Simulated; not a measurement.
# LiGaHF: results and run times by method

LiGaHF has 4 atoms, and is taken here as neutral and with spin multiplicity 1. A run at the CCSD(T)/def2-TZVPP level (112 basis functions) took 6.0 s, on 2 threads of an Intel Xeon Platinum 8259CL (Cascade Lake).

Neighbour distances: Ga–F 2.02 Å, Li–Ga 2.46 Å, Li–F 1.69 Å, Ga–H 1.63 Å. Single points, run with an electronic-structure code. Settings: def2-TZVPP (112 functions). Each run used 2 threads of an Intel Xeon Platinum 8259CL (Cascade Lake).

| Method | Energy (hartree) | Correlation energy (hartree) | HOMO–LUMO gap (eV) | Wall time | Notes |
| --- | --- | --- | --- | --- | --- |
| PBE-D4 | −2032.51459 | – | – | 0.95 s |  |
| r²SCAN-D4 | −2032.86453 | – | – | 2.0 s |  |
| B3LYP-D4 | −2032.99079 | – | – | 1.2 s |  |
| PBE0-D4 | −2032.55299 | – | 4.17 | 1.2 s |  |
| ωB97M-V | −2032.78570 | – | – | 4.1 s |  |
| CCSD(T) | −2031.36500 | −0.54469 | – | 6.0 s | 10 frozen orbitals |

At the same numerical settings on the same kind of machine, ωB97M-V took about 2.1 times as long as r²SCAN-D4, and CCSD(T) about 3.0 times.

The CCSD(T) run was launched with `dft run in.yaml --threads 2 --pin off --events-out ev --progress --plain --max-ram 4352MiB`.

Times are wall-clock times, each measured once on a shared host, where other jobs can slow it. The times of the program are those of a development build of December 2026. Unless noted, its times include a search for a lower state from other starts. The results hold for the settings shown, and need not be converged.
